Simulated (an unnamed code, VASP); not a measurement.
Li17: PBE and r²SCAN

The system is a supercell of composition Li17. A relaxation of the atoms at the r²SCAN level (17 atoms, 4×4×4 k mesh) finished in 2.6 min in the unnamed code, on 4 threads of an Intel Xeon Platinum 8488C (Sapphire Rapids).

Starting cell: 17 atoms, edges of 6.980 Å, angles of 90°, 20.00 Å³ per atom. Relaxation of the atoms, computed with the unnamed code. Settings: plane waves to 500 eV with PAW; a 4×4×4 k mesh; no spin polarisation. r²SCAN took 2.6 min on 4 threads of an Intel Xeon Platinum 8488C (Sapphire Rapids). Result: no gap.

Starting cell: 17 atoms, edges of 6.980 Å, angles of 90°, 20.00 Å³ per atom. Its atoms' positions may differ from those above. Relaxation of the atoms, run with VASP 6.6.1. Settings: plane waves to 520 eV with PAW (Li_sv); a 3×3×3 k mesh; no spin polarisation; PBE. Result: no gap.

The r²SCAN run was launched with:
    dft run input.yaml --threads 4 --pin off --max-ram 10240MiB --backend cpu --events-out ev --progress --plain --runs-dir out

Times are wall-clock times, each measured once on a shared host, where other jobs can slow it. The unnamed code was a development build of December 2026, and later builds may differ in speed. Results belong to these settings; their convergence is not shown here.
